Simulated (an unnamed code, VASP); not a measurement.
# MgPb2P2 at 2 levels of theory: results, times and hardware

The system is a crystal of composition MgPb2P2. A relaxation of cell and atoms at the r²SCAN+rVV10 level (10 atoms, 6×6×6 k mesh) took 2.6 min in the unnamed code, on 4 threads of an Arm Neoverse V1.

Starting cell: 10 atoms, space group I4/mcm, edges of 7.248 Å, angles of 99.4°, 99.4° and 132.3°, 25.77 Å³ per atom. Relaxation of cell and atoms, run with the unnamed code. Settings: plane waves to 500 eV with PAW; a 6×6×6 k mesh; no spin polarisation. r²SCAN+rVV10 took 2.6 min on 4 threads of an Arm Neoverse V1. Result: relaxed volume 26.33 Å³/atom, no gap.

The cell is the same as at the start above. Single point with forces and stress, run with VASP 6.6.1. Settings: plane waves to 600 eV with PAW (Mg, P, Pb_d); a 4×4×4 k mesh; no spin polarisation; PBEsol with 1 MPI rank on an AMD EPYC (Zen 5). Result: no gap, pressure 0.0 GPa.

The r²SCAN+rVV10 run was launched with `dft run input.yaml --threads 4 --pin off --max-ram 4608MiB --backend cpu --events-out ev --progress --plain --runs-dir out`.

Times are wall-clock times, each measured once on a host shared with other jobs, which makes it rough. The unnamed code was a development build of December 2026, and later builds may differ in speed. Results belong to these settings; their convergence is not shown here.
